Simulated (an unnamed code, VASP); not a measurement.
# What PBE and PBE0 cost for C32H

The system is a supercell of composition C32H with a charge of +1 per cell. A run at the PBE0 level (33 atoms, 1×1×1 shifted k mesh) finished in 5.2 min in VASP, with 1 MPI rank on an Intel Xeon Platinum 8259CL (Cascade Lake).

Cell: 33 atoms, edges of 6.186 Å, angles of 109.5°, 5.52 Å³ per atom. Single points with forces, computed with the unnamed code. Settings: a 1×1×1 shifted k mesh; no spin polarisation. Each run used one NVIDIA H100 GPU and 2 threads of an AMD EPYC 7R13 (Zen 3).
- LDA (plane waves to 420 eV with PAW (an earlier set)): gap 4.23 eV, largest force 0.239 eV/Å
- PBE (plane waves to 550 eV with PAW (an earlier set)): gap 4.30 eV, largest force 0.011 eV/Å
- r²SCAN (plane waves to 500 eV with PAW (an earlier set)): gap 4.70 eV, largest force 0.343 eV/Å

No ratio to PBE is drawn for r²SCAN, since the runs differ in settings.

Cell: 33 atoms, edges of 6.186 Å, angles of 109.5°, 5.52 Å³ per atom. Its atoms' positions may differ from those above. Single points with forces and stress, run with VASP 6.6.1. Settings: plane waves to 520 eV with PAW (C, H); a 1×1×1 shifted k mesh; no spin polarisation. Each one ran with 1 MPI rank on an Intel Xeon Platinum 8259CL (Cascade Lake).
- PBE: 67 s; largest force 2.334 eV/Å
- PBE0 (PRECFOCK = Fast): 5.2 min; largest force 2.549 eV/Å

No ratio is drawn from the two times, since the runs differ in settings. The forces show that the atoms are well away from equilibrium. The time of PBE0 includes a first step with PBE, which took 69 s.

Each step of the PBE0 run was launched with `mpirun -np 1 vasp_std > vasp.out`.

Times are wall-clock times, each measured once on a shared host, where other jobs can slow it. The unnamed code was a development build of December 2026. Gaps lie between the cell's highest filled and lowest empty level on the k mesh. The 1×1×1 mesh is coarse, and a denser one would cost more. The results hold for the settings shown, and need not be converged.
